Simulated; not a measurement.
# The cost of calculations on CH2NNa

CH2NNa has 5 atoms, and is taken here as neutral and with spin multiplicity 1. A run at the CCSD(T)/def2-TZVPP level (122 basis functions) finished in 9.0 s, on 2 threads of an Arm Neoverse V2. Every run below took under ten seconds.

Neighbour distances: Na–N 2.46 Å, C–N 1.14 Å, Na–H 1.92 Å, C–H 1.07 Å. Single points, computed with an electronic-structure code. Settings: def2-TZVPP (122 functions). Each run used 2 threads of an Arm Neoverse V2.

| Method | Energy (hartree) | Correlation energy (hartree) | HOMO–LUMO gap (eV) | Wall time | Notes |
| --- | --- | --- | --- | --- | --- |
| PBE-D4 | −256.09223 | – | – | 1.2 s |  |
| r²SCAN-D4 | −256.23560 | – | – | 2.6 s |  |
| B3LYP-D4 | −256.34962 | – | – | 1.3 s |  |
| PBE0-D4 | −256.10543 | – | 3.20 | 1.1 s |  |
| ωB97M-V | −256.27651 | – | – | 4.4 s |  |
| CCSD(T) | −255.88663 | −0.57053 | – | 9.0 s | 3 frozen orbitals |

With matching settings and hardware, r²SCAN-D4 took about 2.0 times as long as PBE-D4, ωB97M-V about 3.5 times and CCSD(T) about 7.2 times.

The CCSD(T) run was launched with `dft run in.yaml --threads 2 --pin off --events-out ev --progress --plain --max-ram 4352MiB`.

Each time is the wall time of a single run on a host shared with other jobs, which makes it rough. The times of the program are those of a development build of December 2026. Unless noted, its times include a search for a lower state from other starts. Results belong to these settings; their convergence is not shown here.
